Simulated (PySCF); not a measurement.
# The cost of calculations on C8H7FO

C8H7FO (SMILES CC(=O)c1ccc(F)cc1) has 17 atoms, and is taken here as neutral and with spin multiplicity 1. An NMR calculation at the PBE0/pcSseg-1 level (205 basis functions) needed 42 s in PySCF, on 1 thread of an Intel Xeon Platinum 8488C (Sapphire Rapids). Every run below took under five minutes.

Neighbour distances: C–F 1.33 Å, C–O 1.21 Å, C–C 1.39 to 1.51 Å, C–H 1.09 to 1.10 Å. NMR calculations, computed with PySCF 2.14.0 (with in-house routines). Settings: pcSseg-1 (205 functions); density fitting; continuum solvent, chloroform. Each run used 1 thread of an Intel Xeon Platinum 8488C (Sapphire Rapids).

| Method | Mean C shielding (ppm) | Mean H shielding (ppm) | HOMO–LUMO gap (eV) | Wall time |
| --- | --- | --- | --- | --- |
| PBE0 | 52.5 | 25.60 | 5.84 | 42 s |
| WP04 | 39.7 | 26.09 | 4.83 | 47 s |
| ωB97X-D | 51.3 | 25.70 | 9.30 | 68 s |

No ratio to PBE0 is drawn for WP04 or ωB97X-D, because of possibly different loads on the hosts.

Times are wall-clock times, each measured once on a shared host, where other jobs can slow it. Results belong to these settings; their convergence is not shown here.
